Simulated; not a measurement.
# The cost of calculations on Si2H5F3

Si2H5F3 has 10 atoms, and is taken here as neutral and with spin multiplicity 1. A run at the CCSD(T)/def2-TZVPP level (247 basis functions) finished in 72 s, on 8 threads of an Arm Neoverse V2.

Neighbour distances: Si–F 1.57 Å, Si–H 1.46 to 1.49 Å. No bond of normal length joins SiHF3 and SiH4, which come within 3.09 Å. The geometry need not be a minimum. Single points, computed with an electronic-structure code. Hardware for each run: 8 threads of an Arm Neoverse V2.

| Method | Basis | Energy (hartree) | Correlation energy (hartree) | HOMO–LUMO gap (eV) | Wall time | Notes |
| --- | --- | --- | --- | --- | --- | --- |
| LDA | def2-TZVPP (247 functions) | −877.58735 | – | – | 0.55 s |  |
| PBE-D4 | def2-TZVPP (247 functions) | −881.26676 | – | – | 0.85 s |  |
| B97M-V | def2-TZVPP (247 functions) | −881.60786 | – | – | 3.3 s |  |
| r²SCAN-D4 | def2-TZVPP (247 functions) | −881.68921 | – | – | 1.8 s |  |
| HF | STO-3G (38 functions) | −868.26520 | – | – | 0.10 s |  |
| B3LYP-D4 | def2-TZVPP (247 functions) | −881.92530 | – | – | 1.1 s |  |
| PBE0-D4 | def2-TZVPP (247 functions) | −881.32978 | – | 10.57 | 1.3 s |  |
| ωB97M-V | def2-TZVPP (247 functions) | −881.73928 | – | – | 3.2 s |  |
| B2PLYP | def2-TZVPP (247 functions) | −881.46958 | – | – | 2.1 s | 13 frozen orbitals |
| MP2 | def2-QZVPP (461 functions) | −880.59366 | −1.10212 | – | 7.5 s | 13 frozen orbitals |
| RPA@PBE | def2-TZVPP (247 functions) | −881.00246 | −1.61809 | – | 2.1 s | 13 frozen orbitals |
| CCSD(T) | def2-TZVPP (247 functions) | −880.53141 | −1.07395 | – | 72 s | 13 frozen orbitals |

With matching settings and hardware, B2PLYP/def2-TZVPP took about 0.63 times as long as B97M-V/def2-TZVPP, RPA@PBE/def2-TZVPP about 0.65 times and CCSD(T)/def2-TZVPP about 22 times. A ratio under one can come from fewer iterations or a quieter host. No ratio to B97M-V/def2-TZVPP is drawn for MP2/def2-QZVPP, since the runs differ in settings.

The CCSD(T)/def2-TZVPP run was launched with `dft run in.yaml --threads 8 --pin off --events-out ev --progress --plain --max-ram 19148MiB`.

Times are wall-clock times, each measured once on a host shared with other jobs, which makes it rough. The program was a development build of December 2026, and later builds may differ in speed. Unless noted, its times include a search for a lower state from other starts. The results hold for the settings shown, and need not be converged.
